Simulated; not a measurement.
The cost of calculations on CH6FNOSn

CH6FNOSn (SMILES C[O][SnH]([NH2])[F]) has 11 atoms, and is taken here as neutral and with spin multiplicity 1. A run at the CCSD(T)/def2-TZVPP level (258 basis functions) took 81 s, on 4 threads of an Intel Xeon 6975P-C (Granite Rapids). Every run below took under five minutes.

Neighbour distances include: Sn–F 1.92 Å, Sn–O 1.95 Å, Sn–N 2.01 Å, C–O 1.41 Å. Single points, run with an electronic-structure code. Settings: core potential. Each run used 4 threads of an Intel Xeon 6975P-C (Granite Rapids).

Method     Basis                       Energy (hartree)  Correlation energy (hartree)  HOMO–LUMO gap (eV)  Dipole (D)  Wall time  Notes
LDA        def2-TZVPP (258 functions)  −483.64113        –                             4.47                –           0.75 s
revPBE-D4  def2-TZVPP (258 functions)  −485.97096        –                             4.61                –           1.1 s
B97M-V     def2-TZVPP (258 functions)  −485.93022        –                             5.19                –           4.2 s
r²SCAN-D4  def2-TZVPP (258 functions)  −485.94477        –                             5.20                2.25        2.4 s      also forces
HSE06-D4   def2-TZVPP (258 functions)  −485.69986        –                             6.27                –           1.9 s
PBE0-D4    def2-TZVPP (258 functions)  −485.71473        –                             7.05                –           1.8 s
ωB97X-V    def2-TZVPP (258 functions)  −485.89018        –                             11.63               –           4.0 s
B2PLYP     def2-TZVPP (258 functions)  −485.60485        –                             –                   –           3.4 s      8 frozen orbitals
MP2        def2-QZVPP (490 functions)  −485.12973        −1.49304                      –                   –           13 s       8 frozen orbitals
RPA@PBE    def2-TZVPP (258 functions)  −485.38765        −1.84373                      –                   –           4.1 s      8 frozen orbitals
CCSD(T)    def2-TZVPP (258 functions)  −484.88613        −1.26605                      –                   –           81 s       8 frozen orbitals

At the same numerical settings on the same kind of machine, B2PLYP/def2-TZVPP took about 3.1 times as long as revPBE-D4/def2-TZVPP, RPA@PBE/def2-TZVPP about 3.7 times and CCSD(T)/def2-TZVPP about 74 times. No ratio to revPBE-D4/def2-TZVPP is drawn for r²SCAN-D4/def2-TZVPP or MP2/def2-QZVPP, since the runs differ in settings.

The CCSD(T)/def2-TZVPP run was launched with:
    dft run in.yaml --threads 4 --pin off --events-out ev --progress --plain --max-ram 10444MiB

Each time is the wall time of a single run on a shared host, where other jobs can slow it. The program was a development build of December 2026, and later builds may differ in speed. Unless noted, its times include a search for a lower state from other starts. Results belong to these settings; their convergence is not shown here.
